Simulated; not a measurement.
# Timings for C12H10HfN2: PBE, PBE0 and more

C12H10HfN2 has 25 atoms, and is taken here with a charge of −1 and with spin multiplicity 2. A run at the PBE0-D4/def2-TZVP level (534 basis functions) finished in 4.3 s, on one NVIDIA H100 GPU and 2 threads of an AMD EPYC 7R13 (Zen 3). Every run below took under ten seconds.

Neighbour distances: Hf–C 2.24 to 2.54 Å, C–N 1.18 Å, C–C 1.42 to 1.43 Å, C–H 1.10 Å. Single points, run with an electronic-structure code. Settings: def2-TZVP (534 functions); unrestricted; no search from other starts; density fitting; core potential. Each one ran with one NVIDIA H100 GPU and 2 threads of an AMD EPYC 7R13 (Zen 3).
- BLYP-D4 (started from an earlier run): 5.5 s; energy −620.95894 hartree
- PBE-D4 (started from an earlier run): 3.5 s; energy −620.48162 hartree
- PBE0-D4: 4.3 s; energy −620.48522 hartree

No ratio to PBE-D4 is drawn for PBE0-D4, since the runs differ in settings. The highest filled level lies above zero in at least one run, where the extra charge is then held only by the finite basis.

The PBE0-D4 run was launched with `dft run in.yaml --threads 2 --pin off --events-out ev --progress --plain --max-ram 22528MiB --backend cuda --devices 0, --max-vram 18GiB`.

Times are wall-clock times, each measured once on a host shared with other jobs, which makes it rough. Other jobs may have used the GPU too. The times of the program are those of a development build of December 2026. The results hold for the settings shown, and need not be converged.
